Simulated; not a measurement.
# Timings for HfPH3F4: HF and r²SCAN

HfPH3F4 has 9 atoms, and is taken here as neutral and with spin multiplicity 1. A geometry optimisation at the r²SCAN-D4/def2-SVP level (121 basis functions) took 44 s, on 4 threads of an AMD EPYC 7R43 (Zen 3). Every run below took under a minute.

Neighbour distances at the start: Hf–P 2.58 Å, Hf–F 1.90 to 1.91 Å, P–H 1.43 Å, F–H 0.93 Å. No bond of normal length joins HfPH2F3 and HF, which come within 2.62 Å. Geometry optimisation, computed with an electronic-structure code. Settings: def2-SVP (121 functions); core potential. r²SCAN-D4 took 44 s on 4 threads of an AMD EPYC 7R43 (Zen 3). Result: energy −790.23995 hartree, dipole 1.91 D.

Neighbour distances at the start: Hf–P 2.59 Å, Hf–F 1.91 Å, P–H 1.41 Å, F–H 0.91 Å. No bond of normal length joins HfPH2F3 and HF, which come within 2.62 Å. Geometry optimisation, run with an electronic-structure code. Settings: def2-SVP (121 functions); core potential. HF took 19 s on 2 threads of an Arm Neoverse V2. Result: energy −787.55645 hartree, dipole 2.84 D.

The r²SCAN-D4 run was launched with `dft run input.yaml --threads 4 --pin off --max-ram 5120MiB --backend cpu --events-out ev --progress --plain --runs-dir out`.

Times are wall-clock times, each measured once on a host shared with other jobs, which makes it rough. The program was a development build of December 2026, and later builds may differ in speed. Unless noted, its times include a search for a lower state from other starts. Results belong to these settings; their convergence is not shown here.
